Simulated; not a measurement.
# Si3NH7Br: results and run times by method

Si3NH7Br (SMILES [SiH3]N[SiH-][SiH2]Br) has 12 atoms, and is taken here with a charge of −1 and with spin multiplicity 1. A run at the r²SCAN-D4/def2-SVPD level (189 basis functions) finished in 5.1 s, on 4 threads of an AMD EPYC (Zen 3).

Neighbour distances include: Si–Br 2.33 Å, Si–Si 2.25 Å, Si–N 1.69 to 1.81 Å, Si–H 1.47 to 1.52 Å. Single points, run with an electronic-structure code. Hardware for each run: 4 threads of an AMD EPYC (Zen 3).

| Method | Basis | Energy (hartree) | Wall time | Notes |
| --- | --- | --- | --- | --- |
| r²SCAN-D4 | def2-SVPD (189 functions) | −3500.96310 | 5.1 s | no search from other starts |
| HF | STO-3G (57 functions) | −3459.21165 | 0.62 s |  |

No ratio is drawn from the two times, since the runs differ in settings.

The r²SCAN-D4/def2-SVPD run was launched with `dft run input.yaml --threads 4 --pin off --max-ram 7830MiB --events-out events.jsonl --progress --plain --runs-dir runs`.

Each time is the wall time of a single run on a shared host, where other jobs can slow it. The times of the program are those of a development build of December 2026. Unless noted, its times include a search for a lower state from other starts. The results hold for the settings shown, and need not be converged.
